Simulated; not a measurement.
# ZrN3H6F at 2 levels of theory: results, times and hardware

ZrN3H6F has 11 atoms, and is taken here as neutral and with spin multiplicity 3, which need not be its ground state. A run at the PBE0/def2-TZVPD level (245 basis functions) finished in 1.9 min, on 2 threads of an AMD EPYC 7B13 (Zen 3). Every run below took under five minutes.

Neighbour distances: Zr–F 1.93 Å, Zr–N 2.04 Å, N–H 1.02 Å. Single point, computed with an electronic-structure code. Settings: def2-TZVPD (245 functions); unrestricted; core potential. PBE0 took 1.9 min on 2 threads of an AMD EPYC 7B13 (Zen 3). Result: energy −314.59944 hartree.

Another geometry was used too. Neighbour distances: Zr–F 1.90 Å, Zr–N 2.03 Å, N–H 1.03 Å. Single point, computed with an electronic-structure code. Settings: def2-SVP (117 functions); unrestricted; no search from other starts; core potential. r²SCAN-D4 took 6.3 s on 2 threads of an AMD EPYC 7B13 (Zen 3). Result: energy −314.45120 hartree.

The PBE0/def2-TZVPD run was launched with `dft run input.yaml --threads 2 --pin off --max-ram 5220MiB --events-out events.jsonl --progress --plain --runs-dir runs`.

Times are wall-clock times, each measured once on a shared host, where other jobs can slow it. The program was a development build of December 2026, and later builds may differ in speed. Unless noted, its times include a search for a lower state from other starts. The results hold for the settings shown, and need not be converged.
